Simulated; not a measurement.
# The cost of calculations on CPSSi

CPSSi has 4 atoms, and is taken here as neutral and with spin multiplicity 2. A run at the r²SCAN-D4/def2-SVP level (68 basis functions) finished in 4.5 s, on 1 thread of an Arm Neoverse V1. Every run below took under ten seconds.

Neighbour distances include: P–S 2.09 Å, Si–S 2.33 Å, Si–P 2.68 Å, C–P 1.70 Å. Single points, computed with an electronic-structure code. Settings: unrestricted. Each run used 1 thread of an Arm Neoverse V1.

| Method | Basis | Energy (hartree) | Wall time | Notes |
| --- | --- | --- | --- | --- |
| r²SCAN-D4 | def2-SVP (68 functions) | −1066.58777 | 4.5 s | no search from other starts |
| HF | STO-3G (32 functions) | −1052.97700 | 0.88 s |  |

No cost ratio is given, since the runs differ in settings. ⟨S²⟩ of the unrestricted determinant reaches 1.58, against 0.75 for a pure spin state.

The r²SCAN-D4/def2-SVP run was launched with `dft run input.yaml --threads 1 --pin off --max-ram 2610MiB --events-out events.jsonl --progress --plain --runs-dir runs`.

Times are wall-clock times, each measured once on a host shared with other jobs, which makes it rough. The times of the program are those of a development build of December 2026. Unless noted, its times include a search for a lower state from other starts. The results hold for the settings shown, and need not be converged.
